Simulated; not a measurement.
# CH5MoNOS2: results and run times by method

CH5MoNOS2 has 11 atoms, and is taken here with a charge of −1 and with spin multiplicity 2. A run at the PBE0/def2-SVPD level (191 basis functions) took 15 s, on 2 threads of an Arm Neoverse V1.

Neighbour distances include: Mo–S 2.11 Å, Mo–O 1.84 Å, Mo–N 1.91 Å, C–O 1.40 Å. Single point, run with an electronic-structure code. Settings: def2-SVPD (191 functions); unrestricted; no search from other starts; core potential. PBE0 took 15 s on 2 threads of an Arm Neoverse V1. Result: energy −1035.02445 hartree.

Another geometry was used too. Neighbour distances include: Mo–S 2.10 to 2.14 Å, Mo–O 1.88 Å, Mo–N 1.88 Å, C–O 1.39 Å. The geometry need not be a minimum. Single point with forces, computed with an electronic-structure code. Settings: STO-3G (65 functions); unrestricted. ωB97X-V took 15 s on 4 threads of an Arm Neoverse V1. Result: energy −4893.82541 hartree.

The PBE0/def2-SVPD run was launched with `dft run input.yaml --threads 2 --pin off --max-ram 6090MiB --events-out events.jsonl --progress --plain --runs-dir runs`.

Each time is the wall time of a single run on a host shared with other jobs, which makes it rough. The program was a development build of December 2026, and later builds may differ in speed. Unless noted, its times include a search for a lower state from other starts. The results hold for the settings shown, and need not be converged.
